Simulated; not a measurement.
# The cost of calculations on CH5FGaSi

CH5FGaSi (SMILES C[SiH](F)[GaH]) has 9 atoms, and is taken here as neutral and with spin multiplicity 2. A run at the r²SCAN-D4/def2-SVP level (103 basis functions) needed 2.0 s, on 2 threads of an Intel Xeon 6975P-C (Granite Rapids).

Neighbour distances include: Ga–Si 2.57 Å, Si–F 1.77 Å, Si–C 1.92 Å, Ga–H 1.86 Å. Single points, computed with an electronic-structure code. Settings: unrestricted. Each one ran with 2 threads of an Intel Xeon 6975P-C (Granite Rapids).
- r²SCAN-D4 (def2-SVP, 103 functions; no search from other starts): 2.0 s; energy −2354.73092 hartree
- HF (STO-3G, 42 functions): 3.6 s; energy −2324.85460 hartree

No cost ratio is given, since the runs differ in settings. ⟨S²⟩ of the unrestricted determinant reaches 1.79, against 0.75 for a pure spin state.

The r²SCAN-D4/def2-SVP run was launched with `dft run input.yaml --threads 2 --pin off --max-ram 4350MiB --events-out events.jsonl --progress --plain --runs-dir runs`.

Times are wall-clock times, each measured once on a shared host, where other jobs can slow it. The program was a development build of December 2026, and later builds may differ in speed. Unless noted, its times include a search for a lower state from other starts. The results hold for the settings shown, and need not be converged.
